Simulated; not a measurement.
What LDA and CCSD(T) cost for SiNH3OClF

SiNH3OClF (SMILES N[Si](O)(F)Cl) has 8 atoms, and is taken here as neutral and with spin multiplicity 1. A run at the CCSD(T)/def2-TZVPP level (219 basis functions) took 2.2 min, on 4 threads of an AMD EPYC 7R43 (Zen 3). Every run below took under five minutes.

Neighbour distances include: Si–Cl 2.04 Å, Si–F 1.58 Å, Si–O 1.62 Å, Si–N 1.69 Å. Single points, computed with an electronic-structure code. Each one ran with 4 threads of an AMD EPYC 7R43 (Zen 3).

Method      Basis                       Energy (hartree)  Correlation energy (hartree)  HOMO–LUMO gap (eV)  Dipole (D)  Wall time  Notes
LDA         def2-TZVPP (219 functions)  −977.40572        –                             6.40                –           1.6 s
revPBE-D4   def2-TZVPP (219 functions)  −981.45605        –                             6.38                –           2.7 s
B97M-V      def2-TZVPP (219 functions)  −981.40983        –                             7.07                –           7.0 s
r²SCAN-D4   def2-TZVPP (219 functions)  −981.51216        –                             7.42                3.09        5.5 s      also forces
HSE06-D4    def2-TZVPP (219 functions)  −981.13955        –                             8.02                –           3.7 s
PBE0-D4     def2-TZVPP (219 functions)  −981.16409        –                             8.80                –           3.8 s
r²SCAN0-D4  def2-TZVPP (219 functions)  −981.47486        –                             9.50                –           5.5 s
B2PLYP      def2-TZVPP (219 functions)  −981.28306        –                             –                   –           6.5 s      13 frozen orbitals
MP2         def2-QZVPP (401 functions)  −980.42055        −1.09340                      –                   –           19 s       13 frozen orbitals
RPA@PBE     def2-TZVPP (219 functions)  −980.78938        −1.55613                      –                   –           5.5 s      13 frozen orbitals
CCSD(T)     def2-TZVPP (219 functions)  −980.36055        −1.06723                      –                   –           2.2 min    13 frozen orbitals

With matching settings and hardware, B2PLYP/def2-TZVPP took about 4.0 times as long as LDA/def2-TZVPP, RPA@PBE/def2-TZVPP about 3.4 times and CCSD(T)/def2-TZVPP about 80 times. No ratio to LDA/def2-TZVPP is drawn for r²SCAN-D4/def2-TZVPP or MP2/def2-QZVPP, since the runs differ in settings.

Neighbour distances at the start include: Si–Cl 1.99 Å, Si–F 1.61 Å, Si–O 1.61 Å, Si–N 1.71 Å. Geometry optimisation, run with an electronic-structure code. Settings: def2-TZVP (185 functions). PBE0-D4 took 21 s on one NVIDIA H100 GPU and 2 threads of an AMD EPYC 7R13 (Zen 3). Result: energy −981.16011 hartree, dipole 3.11 D.

The CCSD(T)/def2-TZVPP run was launched with:
    dft run in.yaml --threads 4 --pin off --events-out ev --progress --plain --max-ram 10444MiB

Each time is the wall time of a single run on a shared host, where other jobs can slow it. Other jobs may have used the GPU too. The times of the program are those of a development build of December 2026. Unless noted, its times include a search for a lower state from other starts. The results hold for the settings shown, and need not be converged.
